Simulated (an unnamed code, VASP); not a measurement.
What PBE and HSE06 cost for Ga2SbP

The system is a crystal of composition Ga2SbP. A run at the HSE06 level (8 atoms, 4×2×4 k mesh) needed 2.2 min in the unnamed code, on one NVIDIA H100 GPU and 2 threads of an AMD EPYC 7R13 (Zen 3).

Cell: 8 atoms, space group Pmn2_1, edges of 4.095, 8.208 and 5.758 Å, angles of 90°, 24.20 Å³ per atom. Single points with forces, stress and bands on a path, run with the unnamed code. Settings: no spin polarisation.

Method  Basis        k mesh  Gap (eV)  Pressure (GPa)  Largest force (eV/Å)  Wall time  Hardware                                            Notes
PBE     PAW, 420 eV  6×4×4   0.23      2.1             0.048                 37 s       2 threads, AMD EPYC 7R13 (Zen 3)
r²SCAN  PAW, 500 eV  6×4×4   0.65      0.0             0.002                 28 s       2 threads, AMD EPYC 7R13 (Zen 3)
HSE06   PAW, 420 eV  4×2×4   1.03      0.4             0.046                 2.2 min    1 × NVIDIA H100 + 2 threads, AMD EPYC 7R13 (Zen 3)  also fields on a grid
PBE0    PAW, 420 eV  4×2×4   1.65      0.2             0.047                 1.7 min    1 × NVIDIA H100 + 2 threads, AMD EPYC 7R13 (Zen 3)

No ratio to PBE is drawn for r²SCAN, HSE06 or PBE0, since the runs differ in hardware or settings.

Another cell: 8 atoms, space group Pmn2_1, edges of 4.081, 7.086 and 6.702 Å, angles of 90°, 24.22 Å³ per atom. Single points with forces and stress, run with VASP 6.6.1. Settings: no spin polarisation.

Method  Basis                      k mesh  Gap (eV)  Pressure (GPa)  Largest force (eV/Å)  Hardware
PBE     PAW (Ga_d, P, Sb), 500 eV  6×4×4   0.03      2.2             0.095                 1 MPI rank, Intel Xeon
r²SCAN  PAW (Ga_d, P, Sb), 550 eV  6×4×4   0.18      0.0             0.018                 1 MPI rank, Intel Xeon Platinum 8488C (Sapphire Rapids)
HSE06   PAW (Ga_d, P, Sb), 400 eV  4×2×2   0.59      −0.4            0.089                 1 MPI rank, Intel Xeon (Emerald Rapids)

Starting cell: 8 atoms, space group Pmn2_1, edges of 4.141, 8.304 and 5.828 Å, angles of 90°, 25.05 Å³ per atom. Relaxation of cell and atoms, computed with the unnamed code. Further output: fields on a grid. Settings: plane waves to 500 eV with PAW; a 6×4×4 k mesh; no spin polarisation. r²SCAN took 2.3 min on 2 threads of an AMD EPYC 7R13 (Zen 3). Result: relaxed volume 24.20 Å³/atom, gap 0.65 eV.

The r²SCAN (unnamed code, relaxation) run was launched with:
    dft run input.yaml --threads 2 --pin off --max-ram 20275MiB --backend cpu --events-out ev --progress --plain --runs-dir out

Each time is the wall time of a single run on a host shared with other jobs, which makes it rough. Other jobs may have used the GPU too. The times of the unnamed code are those of a development build of December 2026. Gaps are read on the k mesh, which can miss the band edges. Results belong to these settings; their convergence is not shown here.
